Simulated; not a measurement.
# The cost of calculations on AlSnGeH2O

AlSnGeH2O (SMILES [OH][Al]1[GeH]=[Sn+]1) has 6 atoms, and is taken here with a charge of +1 and with spin multiplicity 1. A run at the r²SCAN-D4/def2-SVP level (100 basis functions) took 2.8 s, on 1 thread of an Intel Xeon Platinum 8375C (Ice Lake). Every run below took under ten seconds.

Neighbour distances include: Sn–Ge 2.49 Å, Al–Sn 2.79 Å, Al–Ge 2.48 Å, Al–O 1.62 Å. Single points, computed with an electronic-structure code. Hardware for each run: 1 thread of an Intel Xeon Platinum 8375C (Ice Lake).

| Method | Basis | Energy (hartree) | HOMO–LUMO gap (eV) | Wall time | Notes |
| --- | --- | --- | --- | --- | --- |
| r²SCAN-D4 | def2-SVP (100 functions) | −2609.56698 | 1.29 | 2.8 s | no search from other starts; core potential |
| HF | STO-3G (61 functions) | −8328.88268 | – | 1.5 s |  |

No ratio is drawn from the two times, since the runs differ in settings.

The r²SCAN-D4/def2-SVP run was launched with `dft run input.yaml --threads 1 --pin off --max-ram 2610MiB --events-out events.jsonl --progress --plain --runs-dir runs`.

Times are wall-clock times, each measured once on a host shared with other jobs, which makes it rough. The program was a development build of December 2026, and later builds may differ in speed. Unless noted, its times include a search for a lower state from other starts. The results hold for the settings shown, and need not be converged.
